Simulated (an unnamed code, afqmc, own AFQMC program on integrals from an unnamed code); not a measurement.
# How long does CCSD(T) take for C3H11GaOSi?

C3H11GaOSi has 17 atoms, and is taken here as neutral and with spin multiplicity 1. A run at the CCSD(T)/def2-TZVPP level (368 basis functions) finished in 24 s in the unnamed code, on one NVIDIA H100 GPU and 1 thread of an AMD EPYC 7R13 (Zen 3).

Neighbour distances include: Ga–O 1.80 Å, Ga–C 1.96 to 1.97 Å, Si–O 1.64 Å, C–C 1.52 Å. Single points, computed with the unnamed code. Each run used one NVIDIA H100 GPU and 1 thread of an AMD EPYC 7R13 (Zen 3).

| Method | Basis | Energy (hartree) | Correlation energy (hartree) | Wall time | Notes |
| --- | --- | --- | --- | --- | --- |
| PBE | def2-TZVP (275 functions) | −2409.96390 | – | 13 s | unrestricted |
| r²SCAN | def2-TZVP (275 functions) | −2410.51977 | – | 15 s | unrestricted |
| HF | def2-SVP (161 functions) | −2406.64544 | – | 14 s | unrestricted |
| B3LYP | def2-TZVP (275 functions) | −2410.75526 | – | 15 s | unrestricted |
| PBE0 | def2-TZVP (275 functions) | −2410.06007 | – | 14 s | unrestricted |
| ωB97M-V | def2-TZVP (275 functions) | −2410.44043 | – | 22 s | unrestricted |
| B2PLYP | def2-TZVP (275 functions) | −2409.96046 | – | 16 s | 23 frozen orbitals; unrestricted |
| MP2 | def2-QZVPP (717 functions) | −2408.32579 | −1.04203 | 17 s | 23 frozen orbitals |
| CCSD(T) | def2-TZVPP (368 functions) | −2408.30251 | −1.07776 | 24 s | 23 frozen orbitals |

No ratio to PBE/def2-TZVP is drawn for the higher levels, because of different settings or searches for a lower state.

The geometry is the same as above. Single point, run with afqmc (an in-house AFQMC program). Settings: def2-SVP (161 functions); 36 correlated electrons; integrals made beforehand. AFQMC/CISD (phaseless, with the CISD trial state; statistical error 0.71 millihartree) result: energy −2407.53223 hartree.

The CCSD(T)/def2-TZVPP run was launched with `dft run in.yaml --threads 1 --pin off --events-out ev --progress --plain --max-ram 24576MiB --backend cuda --devices 0, --max-vram 18GiB`.

Times are wall-clock times, each measured once on a host shared with other jobs, which makes it rough. Other jobs may have used the GPU too. The times of the unnamed code are those of a development build of December 2026. Unless noted, its times include a search for a lower state from other starts. The results hold for the settings shown, and need not be converged.
